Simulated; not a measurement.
# The cost of calculations on GaSi2H2ClF2

GaSi2H2ClF2 has 8 atoms, and is taken here as neutral and with spin multiplicity 1. A run at the r²SCAN-D4/def2-SVP level (124 basis functions) took 1.4 s, on 2 threads of an Intel Xeon 6975P-C (Granite Rapids). Every run below took under ten seconds.

Neighbour distances include: Ga–Cl 2.63 Å, Ga–Si 2.58 Å, Ga–F 1.81 Å, Si–Cl 2.16 Å. Single points, computed with an electronic-structure code. Each run used 2 threads of an Intel Xeon 6975P-C (Granite Rapids).
- r²SCAN-D4 (def2-SVP, 124 functions; no search from other starts): 1.4 s; energy −3164.14379 hartree, HOMO–LUMO gap 2.51 eV
- HF (STO-3G, 57 functions): 0.46 s; energy −3123.92261 hartree

No cost ratio is given, since the runs differ in settings.

The r²SCAN-D4/def2-SVP run was launched with `dft run input.yaml --threads 2 --pin off --max-ram 4350MiB --events-out events.jsonl --progress --plain --runs-dir runs`.

Times are wall-clock times, each measured once on a shared host, where other jobs can slow it. The program was a development build of December 2026, and later builds may differ in speed. Unless noted, its times include a search for a lower state from other starts. The results hold for the settings shown, and need not be converged.
